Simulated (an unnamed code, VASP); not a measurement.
How long does HSE06 take for Ca3SbP?

The system is a crystal of composition Ca3SbP. A run at the HSE06 level (5 atoms, 4×4×4 k mesh) needed 54 s in the unnamed code, on 4 threads of an Arm Neoverse V2. Every run below took under ten minutes.

Cell: 5 atoms, space group Pm-3m, edges of 5.373 Å, angles of 90°, 31.02 Å³ per atom. Single points with forces and stress, run with the unnamed code. Settings: a 4×4×4 k mesh; no spin polarisation.

Method  Basis        Gap (eV)  Pressure (GPa)  Wall time  Hardware                                                 Notes
PBE     PAW, 420 eV  0.66      0.2             4.1 s      4 threads, Intel Xeon at 2.5 GHz (Skylake/Cascade Lake)
r²SCAN  PAW, 500 eV  1.04      0.0             5.0 s      2 threads, Arm Neoverse V1
HF      PAW, 420 eV  5.99      4.6             69 s       4 threads, Arm Neoverse V1                               also bands on a path and fields on a grid
HSE06   PAW, 420 eV  1.23      0.1             54 s       4 threads, Arm Neoverse V2                               also bands on a path and fields on a grid
PBE0    PAW, 420 eV  1.83      0.0             60 s       4 threads, Arm Neoverse V1                               also bands on a path and fields on a grid

With matching settings and hardware, PBE0 took about 0.86 times as long as HF. A ratio under one can come from fewer iterations or a quieter host. No ratio to HF is drawn for HSE06, since the runs differ in hardware. From PBE to HSE06 the gap goes from 0.66 to 1.23 eV.

Starting cell: 5 atoms, space group Pm-3m, edges of 5.560 Å, angles of 90°, 34.38 Å³ per atom. Relaxation of cell and atoms, run with VASP 6.6.1. Settings: plane waves to 550 eV with PAW (Ca_sv, P, Sb_d_GW); a 3×3×3 k mesh; no spin polarisation. r²SCAN result: relaxed volume 31.21 Å³/atom, gap 1.04 eV.

r²SCAN includes a first relaxation with PBE.

The HSE06 run was launched with:
    dft run input.yaml --threads 4 --pin off --max-ram 4608MiB --backend cpu --events-out ev --progress --plain --runs-dir out

Each time is the wall time of a single run on a host shared with other jobs, which makes it rough. The unnamed code was a development build of December 2026, and later builds may differ in speed. Gaps are read on the k mesh, which can miss the band edges. Results belong to these settings; their convergence is not shown here.
